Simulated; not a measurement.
What PBEsol and HSE06 cost for Si72CN95

The system is a supercell of composition Si72CN95 with a charge of +1 per cell. A run at the HSE06 level (168 atoms, 1×1×1 shifted k mesh) needed 3.7 min, on one NVIDIA GB300 GPU and 8 threads of an Arm Neoverse V2. Every run below took under five minutes.

Cell: 168 atoms, edges of 15.249, 15.249 and 8.731 Å, angles of 90°, 90° and 120°, 10.47 Å³ per atom. Single point with forces, populations and analysis of states, run with an electronic-structure code. Settings: plane waves to 420 eV with PAW; a 1×1×1 shifted k mesh; spin-polarised; symmetry off. HSE06 took 3.7 min on one NVIDIA GB300 GPU and 8 threads of an Arm Neoverse V2. Result: gap 0.21 eV, largest force 0.589 eV/Å.

At one k point in this cell, the results of HSE06 may be off. The forces show that the atoms are well away from equilibrium.

Starting cell: 168 atoms, edges of 15.249, 15.249 and 8.731 Å, angles of 90°, 90° and 120°, 10.47 Å³ per atom. Its atoms' positions may differ from those above. Relaxation of the atoms, run with an electronic-structure code. Further output: populations. Settings: plane waves to 420 eV with PAW; a 1×1×1 shifted k mesh; spin-polarised; symmetry off. PBEsol took 26 s on one NVIDIA GB300 GPU and 8 threads of an Arm Neoverse V2. Result: gap 0.07 eV, net moment 0.03 μB.

The HSE06 run was launched with:
    dft run in.yaml --threads 8 --pin off --max-ram 118750MiB --runs-dir r --events-out ev --progress --plain --backend cuda --devices 0,

Each time is the wall time of a single run on a host shared with other jobs, which makes it rough. Other jobs may have used the GPU too. The program was a development build of December 2026, and later builds may differ in speed. With spin, its times can include a search for a lower state. Gaps lie between the cell's highest filled and lowest empty level on the k mesh. The 1×1×1 mesh is coarse, and a denser one would cost more. Some runs may not have reached the lowest state. Results belong to these settings; their convergence is not shown here.
